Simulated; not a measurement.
Timings for PBr3: PBE, CCSD(T) and more

PBr3 has 4 atoms, and is taken here with a charge of +1 and with spin multiplicity 2. A run at the CCSD(T)/cc-pVDZ level (99 basis functions) needed 1.7 min, on 1 thread of an Intel Xeon Platinum 8488C (Sapphire Rapids). Every run below took under five minutes.

Neighbour distances: P–Br 2.22 Å. Single points, computed with an electronic-structure code. Settings: cc-pVDZ (99 functions); unrestricted. Each run used 1 thread of an Intel Xeon Platinum 8488C (Sapphire Rapids).

Method   Energy (hartree)  Correlation energy (hartree)  Wall time  Notes
PBE      −8062.14850       –                             20 s
SVWN5    −8051.57255       –                             12 s
r²SCAN   −8063.38067       –                             49 s
HF       −8057.60549       –                             27 s
HSE06    −8062.43347       –                             34 s
PBE0     −8062.42543       –                             26 s
ωB97M-V  −8062.99296       –                             2.7 min
B2PLYP   −8062.02624       –                             30 s       32 frozen orbitals
MP2      −8058.09056       −0.48507                      23 s       32 frozen orbitals
RPA@PBE  −8058.34026       −0.79591                      32 s       32 frozen orbitals
CCSD(T)  −8058.14218       −0.53669                      1.7 min    32 frozen orbitals

No ratio to PBE is drawn for the higher levels, because of different settings or searches for a lower state. MP2 gives 90 % of the correlation energy of CCSD(T).

The CCSD(T) run was launched with:
    dft run job.yaml --threads 1 --pin off --max-ram 3480MiB --events-out events.jsonl --progress --plain --runs-dir runs

Each time is the wall time of a single run on a host shared with other jobs, which makes it rough. The program was a development build of December 2026, and later builds may differ in speed. Unless noted, its times include a search for a lower state from other starts. Results belong to these settings; their convergence is not shown here.
